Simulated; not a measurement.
Si8HO16: results and run times by method

The system is a supercell of composition Si8HO16 with a charge of −1 per cell. A run at the HSE06 level (25 atoms, 1×1×1 shifted k mesh) needed 9.1 s, on 8 threads of an Arm Neoverse V2, building on an earlier run. Every run below took under ten seconds.

Cell: 25 atoms, edges of 8.726, 8.726 and 7.186 Å, angles of 65.7°, 65.7° and 48.6°, 14.65 Å³ per atom. Single points with forces, computed with an electronic-structure code. Settings: a 1×1×1 shifted k mesh; no spin polarisation. Each one ran with 8 threads of an Arm Neoverse V2.

Method  Basis                         Gap (eV)  Largest force (eV/Å)  Wall time  Notes
PBE     PAW (an earlier set), 550 eV  4.67      0.029                 1.7 s
r²SCAN  PAW (an earlier set), 500 eV  5.18      0.382                 2.6 s
HSE06   PAW (an earlier set), 420 eV  6.15      0.458                 9.1 s      started from an earlier run; also populations and analysis of states

No ratio to PBE is drawn for r²SCAN or HSE06, since the runs differ in settings.

The HSE06 run was launched with:
    dft run input.yaml --threads 8 --pin off --max-ram 18841MiB --backend cpu --events-out ev --progress --plain --runs-dir out

Each time is the wall time of a single run on a host shared with other jobs, which makes it rough. The program was a development build of December 2026, and later builds may differ in speed. Gaps lie between the cell's highest filled and lowest empty level on the k mesh. The 1×1×1 mesh is coarse, and a denser one would cost more. The results hold for the settings shown, and need not be converged.
